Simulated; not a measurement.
# SbH3O at 8 levels of theory: results, times and hardware

SbH3O has 5 atoms, and is taken here with a charge of +1 and with spin multiplicity 2. A run at the CCSD(T)/def2-TZVPP level (123 basis functions) took 50 s, on 2 threads of an Arm Neoverse V1. Every run below took under a minute.

Neighbour distances: Sb–O 1.97 Å, Sb–H 1.71 Å, O–H 0.96 Å. Single points, run with an electronic-structure code. Settings: unrestricted; core potential. Each run used 2 threads of an Arm Neoverse V1.

| Method | Basis | Energy (hartree) | Correlation energy (hartree) | Wall time | Notes |
| --- | --- | --- | --- | --- | --- |
| PBE-D4 | def2-TZVPP (123 functions) | −316.87037 | – | 2.9 s |  |
| r²SCAN-D4 | def2-TZVPP (123 functions) | −317.00856 | – | 6.0 s |  |
| B3LYP-D4 | def2-TZVPP (123 functions) | −317.03848 | – | 2.9 s |  |
| PBE0-D4 | def2-TZVPP (123 functions) | −316.87453 | – | 2.9 s |  |
| ωB97M-V | def2-TZVPP (123 functions) | −316.87798 | – | 11 s |  |
| B2PLYP | def2-TZVPP (123 functions) | −316.68896 | – | 6.5 s | 5 frozen orbitals |
| MP2 | def2-QZVPP (229 functions) | −316.39678 | −0.82742 | 21 s | 5 frozen orbitals |
| CCSD(T) | def2-TZVPP (123 functions) | −316.16152 | −0.59894 | 50 s | 5 frozen orbitals |

No ratio to PBE-D4/def2-TZVPP is drawn for the higher levels, because of different settings or searches for a lower state.

The CCSD(T)/def2-TZVPP run was launched with `dft run in.yaml --threads 2 --pin off --events-out ev --progress --plain --max-ram 4352MiB`.

Each time is the wall time of a single run on a host shared with other jobs, which makes it rough. The program was a development build of December 2026, and later builds may differ in speed. Unless noted, its times include a search for a lower state from other starts. The results hold for the settings shown, and need not be converged.
